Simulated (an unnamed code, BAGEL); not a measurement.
# Timings for C3H3FS: HF and ωB97X

C3H3FS has 8 atoms, and is taken here with a charge of +1 and with spin multiplicity 2. A run at the ωB97X/def2-TZVP level (179 basis functions) needed 40 s in the unnamed code, on 1 thread of an Intel Xeon Platinum 8259CL (Cascade Lake). Every run below took under a minute.

Neighbour distances: C–S 1.82 to 1.84 Å, C–F 1.38 Å, C–C 1.28 to 1.46 Å, C–H 1.08 to 1.10 Å. Single point, computed with the unnamed code. Settings: def2-TZVP (179 functions); unrestricted. ωB97X took 40 s on 1 thread of an Intel Xeon Platinum 8259CL (Cascade Lake). Result: energy −613.79574 hartree.

The geometry is the same as above. Single point, run with BAGEL 1.2.2. Settings: cc-pVDZ (89 functions); restricted open-shell; density fitting with qzvpp-jkfit. HF took 3.9 s on 1 thread of an Arm Neoverse V2. Result: energy −611.95382 hartree.

The ωB97X/def2-TZVP run was launched with `dft run in.yaml --threads 1 --pin off --max-ram 2610MiB --events-out events.jsonl --progress --plain --runs-dir runs`.

Times are wall-clock times, each measured once on a shared host, where other jobs can slow it. The times of the unnamed code are those of a development build of December 2026. Unless noted, its times include a search for a lower state from other starts. The results hold for the settings shown, and need not be converged.
